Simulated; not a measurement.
# How long does CCSD(T) take for B6H4?

B6H4 has 10 atoms, and is taken here as neutral and with spin multiplicity 1. A run at the CCSD(T)/def2-TZVPP level (242 basis functions) took 3.7 min, on 4 threads of an AMD EPYC 7B13 (Zen 3), building on an earlier run. Every run below took under five minutes.

Neighbour distances: B–B 1.54 to 1.77 Å, B–H 1.20 to 1.21 Å. Single points, computed with an electronic-structure code. Settings: no search from other starts; started from an earlier run. Hardware for each run: 4 threads of an AMD EPYC 7B13 (Zen 3).

| Method | Basis | Energy (hartree) | Correlation energy (hartree) | HOMO–LUMO gap (eV) | Dipole (D) | Wall time | Notes |
| --- | --- | --- | --- | --- | --- | --- | --- |
| PBE-D4 | def2-TZVP (210 functions) | −151.18014 | – | 2.55 | 0.75 | 1.7 s | also forces |
| r²SCAN-D4 | def2-TZVP (210 functions) | −151.32287 | – | 2.94 | – | 2.4 s |  |
| CAM-B3LYP-D4 | def2-TZVP (210 functions) | −151.29395 | – | 6.74 | – | 2.1 s |  |
| PBE0-D4 | def2-TZVP (210 functions) | −151.21118 | – | 4.42 | – | 2.5 s |  |
| ωB97M-V | def2-TZVP (210 functions) | −151.33477 | – | 8.36 | – | 4.6 s |  |
| MP2 | def2-TZVP (210 functions) | −150.90366 | −0.59588 | – | – | 2.1 s | 6 frozen orbitals |
| CCSD(T) | def2-TZVPP (242 functions) | −150.98857 | −0.68020 | – | – | 3.7 min | 6 frozen orbitals |

No ratio to PBE-D4/def2-TZVP is drawn for the higher levels, since the runs differ in settings.

The CCSD(T)/def2-TZVPP run was launched with `dft run in.yaml --threads 4 --pin off --events-out ev --progress --plain --max-ram 4787MiB`.

Times are wall-clock times, each measured once on a shared host, where other jobs can slow it. The times of the program are those of a development build of December 2026. Results belong to these settings; their convergence is not shown here.
